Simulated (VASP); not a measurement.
# What PBEsol and HSE06 cost for Al33N32

The system is a supercell of composition Al33N32 with a charge of −1 per cell. A run at the HSE06 level (65 atoms, 1×1×1 shifted k mesh) took 20 min in VASP, with 1 MPI rank on an AMD EPYC 7R13 (Zen 3).

Cell: 65 atoms, edges of 8.755 Å, angles of 90°, 10.33 Å³ per atom. Single points with forces and stress, run with VASP 6.6.1. Settings: plane waves to 520 eV with PAW (Al, N); a 1×1×1 shifted k mesh; no spin polarisation; symmetry off. Each one ran with 1 MPI rank on an AMD EPYC 7R13 (Zen 3).

| Method | Largest force (eV/Å) | Wall time | Notes |
| --- | --- | --- | --- |
| PBEsol | 0.034 | 4.3 min |  |
| HSE06 | 0.434 | 20 min | PRECFOCK = Fast |

On like hardware and at like settings, HSE06 took about 4.6 times as long as PBEsol. The time of HSE06 includes a first step with PBE, which took 4.5 min.

Each step of the HSE06 run was launched with `mpirun -np 1 vasp_std > vasp.out`.

Times are wall-clock times, each measured once on a host shared with other jobs, which makes it rough. The 1×1×1 mesh is coarse, and a denser one would cost more. Results belong to these settings; their convergence is not shown here.
